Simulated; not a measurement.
What wPBEh and revPBE0 cost for CH6BGaS

CH6BGaS has 10 atoms, and is taken here as neutral and with spin multiplicity 3, which need not be its ground state. A run at the revPBE0/ANO-RCC-VTZP level (221 basis functions) took 72 s, on 4 threads of an Intel Xeon Platinum 8488C (Sapphire Rapids). Every run below took under five minutes.

Neighbour distances include: Ga–S 2.52 Å, Ga–C 1.92 Å, Ga–B 2.31 Å, B–S 1.92 Å. The geometry need not be a minimum. Single point, computed with an electronic-structure code. Settings: ANO-RCC-VTZP (221 functions); unrestricted. revPBE0 took 72 s on 4 threads of an Intel Xeon Platinum 8488C (Sapphire Rapids). Result: energy −2409.39530 hartree.

Another geometry was used too. Neighbour distances include: Ga–S 2.78 Å, Ga–C 2.07 Å, Ga–B 2.40 Å, B–S 2.05 Å. No bond of normal length joins CH5BGaS and H, which come within 1.46 Å. The geometry need not be a minimum. Single point with forces, run with an electronic-structure code. Settings: cc-pVTZ (221 functions); unrestricted; density fitting. wPBEh took 9.5 s on 4 threads of an Intel Xeon Platinum 8488C (Sapphire Rapids). Result: energy −2388.93921 hartree, dipole 1.83 D.

The revPBE0/ANO-RCC-VTZP run was launched with:
    dft run in.yaml --threads 4 --pin off --events-out ev --progress --plain --max-ram 10444MiB

Times are wall-clock times, each measured once on a host shared with other jobs, which makes it rough. The times of the program are those of a development build of December 2026. Unless noted, its times include a search for a lower state from other starts. Results belong to these settings; their convergence is not shown here.
